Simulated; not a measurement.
# Timings for CH3F3OSi: PBE, CCSD(T) and more

CH3F3OSi has 9 atoms, and is taken here as neutral and with spin multiplicity 1. A run at the CCSD(T)/def2-TZVPP level (239 basis functions) needed 89 s, on 8 threads of an Intel Xeon Platinum 8488C (Sapphire Rapids). Every run below took under five minutes.

Neighbour distances: Si–F 1.57 Å, Si–O 1.60 Å, C–O 1.42 Å, C–H 1.09 Å. The geometry need not be a minimum. Single points, computed with an electronic-structure code. Hardware for each run: 8 threads of an Intel Xeon Platinum 8488C (Sapphire Rapids).

| Method | Basis | Energy (hartree) | Correlation energy (hartree) | HOMO–LUMO gap (eV) | Wall time | Notes |
| --- | --- | --- | --- | --- | --- | --- |
| BLYP-D4 | def2-TZVPP (239 functions) | −704.56466 | – | – | 1.2 s |  |
| PBE-D4 | def2-TZVPP (239 functions) | −704.04062 | – | – | 1.1 s |  |
| B97M-V | def2-TZVPP (239 functions) | −704.40489 | – | – | 3.5 s |  |
| r²SCAN-D4 | def2-TZVPP (239 functions) | −704.40529 | – | – | 1.7 s |  |
| HF | STO-3G (37 functions) | −692.80578 | – | – | 0.15 s |  |
| B3LYP-D4 | def2-TZVPP (239 functions) | −704.64032 | – | – | 1.8 s |  |
| PBE0-D4 | def2-TZVPP (239 functions) | −704.07583 | – | 10.19 | 2.0 s |  |
| ωB97M-V | def2-TZVPP (239 functions) | −704.48322 | – | – | 4.2 s |  |
| PBE-QIDH | def2-TZVPP (239 functions) | −703.94659 | – | – | 3.7 s | 10 frozen orbitals |
| MP2 | def2-QZVPP (445 functions) | −703.60151 | −1.37420 | – | 12 s | 10 frozen orbitals |
| RPA@PBE | def2-TZVPP (239 functions) | −704.04137 | −1.91929 | – | 4.0 s | 10 frozen orbitals |
| CCSD(T) | def2-TZVPP (239 functions) | −703.51303 | −1.31624 | – | 89 s | 10 frozen orbitals |

On like hardware and at like settings, PBE-QIDH/def2-TZVPP took about 3.3 times as long as PBE-D4/def2-TZVPP, RPA@PBE/def2-TZVPP about 3.7 times and CCSD(T)/def2-TZVPP about 81 times. No ratio to PBE-D4/def2-TZVPP is drawn for MP2/def2-QZVPP, since the runs differ in settings.

The CCSD(T)/def2-TZVPP run was launched with `dft run in.yaml --threads 8 --pin off --events-out ev --progress --plain --max-ram 19148MiB`.

Each time is the wall time of a single run on a shared host, where other jobs can slow it. The times of the program are those of a development build of December 2026. Unless noted, its times include a search for a lower state from other starts. The results hold for the settings shown, and need not be converged.
